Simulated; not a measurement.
# How long does PBE0 take for BSiH6OF?

BSiH6OF has 10 atoms, and is taken here as neutral and with spin multiplicity 1. A geometry optimisation at the PBE0/6-31G* level (76 basis functions) needed 77 s, on 1 thread of an Intel Xeon Platinum 8488C (Sapphire Rapids). Every run below took under five minutes.

Neighbour distances at the start include: B–Si 1.98 Å, B–F 1.33 Å, Si–H 1.49 to 1.50 Å, O–H 0.97 to 0.98 Å. No bond of normal length joins BSiH4F and H2O, which come within 2.18 Å. Geometry optimisation, computed with an electronic-structure code. Settings: 6-31G* (76 functions). PBE0 took 77 s on 1 thread of an Intel Xeon Platinum 8488C (Sapphire Rapids). Result: energy −492.67507 hartree, dipole 4.13 D.

Neighbour distances at the start include: B–Si 1.98 Å, B–F 1.34 Å, Si–H 1.51 Å, O–H 0.98 to 0.99 Å. No bond of normal length joins BSiH4F and H2O, which come within 2.22 Å. Geometry optimisation, computed with an electronic-structure code. Settings: 6-31G* (76 functions). PBE-D4 took 18 s on 1 thread of an Intel Xeon 6975P-C (Granite Rapids). Result: energy −492.63698 hartree, dipole 3.95 D.

The PBE0 run was launched with `dft run input.yaml --threads 1 --pin off --max-ram 2048MiB --backend cpu --events-out ev --progress --plain --runs-dir out`.

Each time is the wall time of a single run on a shared host, where other jobs can slow it. The times of the program are those of a development build of December 2026. Unless noted, its times include a search for a lower state from other starts. The results hold for the settings shown, and need not be converged.
